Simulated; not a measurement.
What PBE and CCSD(T) cost for C2H8BiN

C2H8BiN has 12 atoms, and is taken here as neutral and with spin multiplicity 1. A run at the CCSD(T)/def2-TZVP level (191 basis functions) finished in 1.9 min, on 4 threads of an Intel Xeon at 2.5 GHz, building on an earlier run. Every run below took under five minutes.

Neighbour distances: Bi–N 2.21 Å, C–N 1.45 Å, Bi–H 1.82 to 1.84 Å, C–H 1.11 to 1.12 Å. Single points, run with an electronic-structure code. Settings: def2-TZVP (191 functions); no search from other starts; core potential; started from an earlier run. Each one ran with 4 threads of an Intel Xeon at 2.5 GHz.

Method        Energy (hartree)  Correlation energy (hartree)  HOMO–LUMO gap (eV)  Wall time  Notes
PBE-D4        −350.27422        –                             3.12                3.7 s
revPBE-D4     −350.48716        –                             3.18                3.2 s
B97M-V        −350.40867        –                             3.55                12 s
r²SCAN-D4     −350.43719        –                             3.58                6.0 s
CAM-B3LYP-D4  −350.32350        –                             7.35                6.0 s
PBE0-D4       −350.26051        –                             5.13                5.5 s
r²SCANh-D4    −350.40611        –                             4.32                7.5 s
B2PLYP        −350.05571        –                             –                   9.1 s      7 frozen orbitals
RPA@PBE       −349.83693        −1.50587                      –                   9.0 s      7 frozen orbitals
CCSD(T)       −349.43443        −1.04815                      –                   1.9 min    7 frozen orbitals

No ratio to PBE-D4 is drawn for the higher levels, because of a start from an earlier run.

The CCSD(T) run was launched with:
    dft run in.yaml --threads 4 --pin off --events-out ev --progress --plain --max-ram 3916MiB

Each time is the wall time of a single run on a host shared with other jobs, which makes it rough. The program was a development build of December 2026, and later builds may differ in speed. The results hold for the settings shown, and need not be converged.
